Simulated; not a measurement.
# How long does PBE0 take for C3H8BFO?

C3H8BFO (SMILES CCB(F)OC) has 14 atoms, and is taken here as neutral and with spin multiplicity 3, which need not be its ground state. A run at the PBE0/def2-SVPD level (190 basis functions) finished in 30 s, on 2 threads of an Intel Xeon at 2.7 GHz. Every run below took under a minute.

Neighbour distances include: C–O 1.42 Å, B–F 1.35 Å, B–O 1.35 Å, C–C 1.53 Å. Single point, computed with an electronic-structure code. Settings: def2-SVPD (190 functions); unrestricted. PBE0 took 30 s on 2 threads of an Intel Xeon at 2.7 GHz. Result: energy −318.31104 hartree.

Another geometry was used too. Neighbour distances include: C–O 1.41 Å, B–F 1.35 Å, B–O 1.33 Å, C–C 1.53 Å. Single point, run with an electronic-structure code. Settings: def2-SVP (124 functions); unrestricted; no search from other starts. r²SCAN-D4 took 4.5 s on 2 threads of an Intel Xeon at 2.7 GHz. Result: energy −318.47832 hartree.

The PBE0/def2-SVPD run was launched with `dft run input.yaml --threads 2 --pin off --max-ram 4350MiB --events-out events.jsonl --progress --plain --runs-dir runs`.

Times are wall-clock times, each measured once on a shared host, where other jobs can slow it. The times of the program are those of a development build of December 2026. Unless noted, its times include a search for a lower state from other starts. The results hold for the settings shown, and need not be converged.
